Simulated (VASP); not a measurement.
# DyAu: results and run times by method

The system is a crystal of composition DyAu. A run at the r²SCAN level (2 atoms, 5×5×5 shifted k mesh) needed 12 min in VASP, with 1 MPI rank on an Intel Xeon Platinum 8259CL (Cascade Lake).

Cell: 2 atoms, space group Pm-3m, edges of 3.555 Å, angles of 90°, 22.46 Å³ per atom. Single points with populations, computed with VASP 6.6.1. Settings: an 8×8×8 k mesh; spin-polarised.

| Method | Basis | Gap (eV) | Pressure (GPa) | Net moment (μB) | Wall time | Hardware | Notes |
| --- | --- | --- | --- | --- | --- | --- | --- |
| PBE | PAW (Au, Dy), 600 eV | none | 5.1 | 4.74 | 2.7 min | 1 MPI rank, Intel Xeon Platinum 8375C (Ice Lake) |  |
| RPBE-D4 | PAW (Au, Dy_3), 520 eV | none | 0.2 | 0.00 | 2.4 min | 1 MPI rank, AMD EPYC 7R43 (Zen 3) | also bands on a path |

No ratio is drawn from the two times, since the runs differ in hardware and settings.

Another cell: 2 atoms, space group Pm-3m, edges of 3.535 Å, angles of 90°, 22.09 Å³ per atom. Single point, computed with VASP 6.6.1. Settings: plane waves to 800 eV with PAW (Au, Dy); a 5×5×5 shifted k mesh; no spin polarisation; symmetry off. r²SCAN took 12 min with 1 MPI rank on an Intel Xeon Platinum 8259CL (Cascade Lake). Result: no gap, pressure 3.5 GPa.

The time of r²SCAN includes a first step with PBE, which took 3.2 min.

Each step of the r²SCAN run was launched with `mpirun -np 1 vasp_std > vasp.out`.

Times are wall-clock times, each measured once on a host shared with other jobs, which makes it rough. Some runs may not have reached the lowest state. Results belong to these settings; their convergence is not shown here.
